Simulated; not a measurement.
# Timings for C6H5NO2: r²SCAN, CCSD(T) and more

C6H5NO2 (SMILES N#CC1C=C(O)CC1=O) has 14 atoms, and is taken here as neutral and with spin multiplicity 1. A run at the CCSD(T)/def2-SVP level (151 basis functions) finished in 1.7 min, on 2 threads of an Arm Neoverse V2. Every run below took under five minutes.

Neighbour distances include: C–O 1.20 to 1.34 Å, C–N 1.16 Å, C–C 1.35 to 1.57 Å, O–H 0.97 Å. Single points, computed with an electronic-structure code. Each one ran with 2 threads of an Arm Neoverse V2.

| Method | Basis | Energy (hartree) | Correlation energy (hartree) | Wall time | Notes |
| --- | --- | --- | --- | --- | --- |
| MP2 | def2-TZVPP (349 functions) | −436.01575 | −1.58493 | 23 s | 9 frozen orbitals |
| CCSD(T) | def2-SVP (151 functions) | −435.31018 | −1.38294 | 1.7 min | 9 frozen orbitals |

No cost ratio is given, since the runs differ in settings.

Another geometry was used too. Neighbour distances include: C–O 1.20 to 1.35 Å, C–N 1.14 Å, C–C 1.33 to 1.54 Å, O–H 0.96 Å. Single point, run with an electronic-structure code. Settings: def2-SVP (151 functions); no search from other starts. r²SCAN-D4 took 3.9 s on 2 threads of an Arm Neoverse V2. Result: energy −436.23759 hartree, HOMO–LUMO gap 4.19 eV.

The CCSD(T)/def2-SVP run was launched with `dft run input.yaml --threads 2 --pin off --max-ram 5220MiB --events-out events.jsonl --progress --plain --runs-dir runs`.

Times are wall-clock times, each measured once on a host shared with other jobs, which makes it rough. The program was a development build of December 2026, and later builds may differ in speed. Unless noted, its times include a search for a lower state from other starts. Results belong to these settings; their convergence is not shown here.
